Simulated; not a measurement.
# Timings for C4H2Te: r²SCAN, CCSD(T) and more

C4H2Te (SMILES C#CC=C=[Te]) has 7 atoms, and is taken here as neutral and with spin multiplicity 1. A run at the CCSD(T)/def2-SVP level (92 basis functions) finished in 14 s, on 1 thread of an Arm Neoverse V2.

Neighbour distances: C–Te 1.90 Å, C–C 1.21 to 1.42 Å, C–H 1.07 to 1.10 Å. Single points, run with an electronic-structure code. Settings: core potential. Each run used 1 thread of an Arm Neoverse V2.
- PBE0 (def2-TZVPD, 225 functions; also forces): 13 s; energy −421.38414 hartree, HOMO–LUMO gap 3.19 eV, dipole 0.34 D
- MP2 (def2-TZVPP, 202 functions; 8 frozen orbitals): 10 s; energy −420.61661 hartree, correlation energy −1.07040 hartree
- CCSD(T) (def2-SVP, 92 functions; 8 frozen orbitals): 14 s; energy −420.04309 hartree, correlation energy −0.68276 hartree

No ratio to PBE0/def2-TZVPD is drawn for MP2/def2-TZVPP or CCSD(T)/def2-SVP, since the runs differ in settings.

Another geometry was used too. Neighbour distances: C–Te 1.91 Å, C–C 1.20 to 1.41 Å, C–H 1.05 to 1.09 Å. Single point, run with an electronic-structure code. Settings: def2-SVP (92 functions); no search from other starts; core potential. r²SCAN-D4 took 2.1 s on 1 thread of an Arm Neoverse V2. Result: energy −421.39429 hartree.

The CCSD(T)/def2-SVP run was launched with `dft run input.yaml --threads 1 --pin off --max-ram 2610MiB --events-out events.jsonl --progress --plain --runs-dir runs`.

Each time is the wall time of a single run on a host shared with other jobs, which makes it rough. The program was a development build of December 2026, and later builds may differ in speed. Unless noted, its times include a search for a lower state from other starts. The results hold for the settings shown, and need not be converged.
